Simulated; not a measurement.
What BLYP and CCSD(T) cost for AlBSiNH7

AlBSiNH7 (SMILES [BH2][Al]([NH2])[SiH3]) has 11 atoms, and is taken here as neutral and with spin multiplicity 1. A run at the CCSD(T)/def2-TZVPP level (244 basis functions) finished in 12 min, on 2 threads of an Arm Neoverse V1.

Neighbour distances include: Al–Si 2.46 Å, Al–N 1.77 Å, Al–B 2.12 Å, Si–H 1.49 Å. Single points, run with an electronic-structure code. Hardware for each run: 2 threads of an Arm Neoverse V1.

Method     Basis                       Energy (hartree)  Correlation energy (hartree)  HOMO–LUMO gap (eV)  Dipole (D)  Wall time  Notes
BLYP-D4    def2-TZVPP (244 functions)  −615.73970        –                             2.57                –           4.9 s
revPBE-D4  def2-TZVPP (244 functions)  −615.64586        –                             2.59                –           4.5 s
B97M-V     def2-TZVPP (244 functions)  −615.63413        –                             2.93                –           19 s
r²SCAN-D4  def2-TZVPP (244 functions)  −615.65943        –                             3.06                1.72        11 s       also forces
HSE06-D4   def2-TZVPP (244 functions)  −615.40943        –                             3.78                –           8.0 s
PBE0-D4    def2-TZVPP (244 functions)  −615.42805        –                             4.55                –           7.5 s
ωB97X-V    def2-TZVPP (244 functions)  −615.65808        –                             8.96                –           16 s
PBE-QIDH   def2-TZVPP (244 functions)  −615.23521        –                             –                   –           13 s       12 frozen orbitals
MP2        def2-QZVPP (464 functions)  −614.67877        −0.55485                      –                   –           44 s       12 frozen orbitals
RPA@PBE    def2-TZVPP (244 functions)  −615.01697        −0.96323                      –                   –           11 s       12 frozen orbitals
CCSD(T)    def2-TZVPP (244 functions)  −614.70134        −0.59758                      –                   –           12 min     12 frozen orbitals

With matching settings and hardware, PBE-QIDH/def2-TZVPP took about 2.5 times as long as BLYP-D4/def2-TZVPP, RPA@PBE/def2-TZVPP about 2.1 times and CCSD(T)/def2-TZVPP about 140 times. No ratio to BLYP-D4/def2-TZVPP is drawn for r²SCAN-D4/def2-TZVPP or MP2/def2-QZVPP, since the runs differ in settings.

The CCSD(T)/def2-TZVPP run was launched with:
    dft run in.yaml --threads 2 --pin off --events-out ev --progress --plain --max-ram 4352MiB

Each time is the wall time of a single run on a shared host, where other jobs can slow it. The times of the program are those of a development build of December 2026. Unless noted, its times include a search for a lower state from other starts. Results belong to these settings; their convergence is not shown here.
